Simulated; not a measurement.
Timings for Hf3Si2: PBE, PBE0 and more

Hf3Si2 has 5 atoms, and is taken here as neutral and with spin multiplicity 3, which need not be its ground state. A run at the PBE0-D4/def2-TZVP level (194 basis functions) needed 11 s, on 4 threads of an Arm Neoverse V2, building on an earlier run. Every run below took under a minute.

Neighbour distances: Hf–Hf 2.82 Å, Hf–Si 2.59 Å. Single points, run with an electronic-structure code. Settings: def2-TZVP (194 functions); unrestricted; no search from other starts; core potential; started from an earlier run. Hardware for each run: 4 threads of an Arm Neoverse V2.

Method        Energy (hartree)  Wall time
PBE-D4        −722.76028        6.5 s
r²SCAN-D4     −722.95981        20 s
BHLYP-D4      −722.57309        39 s
CAM-B3LYP-D4  −722.73496        40 s
PBE0-D4       −722.67137        11 s

No ratio to PBE-D4 is drawn for the higher levels, because of a start from an earlier run.

The PBE0-D4 run was launched with:
    dft run in.yaml --threads 4 --pin off --events-out ev --progress --plain --max-ram 4787MiB

Each time is the wall time of a single run on a shared host, where other jobs can slow it. The times of the program are those of a development build of December 2026. Results belong to these settings; their convergence is not shown here.
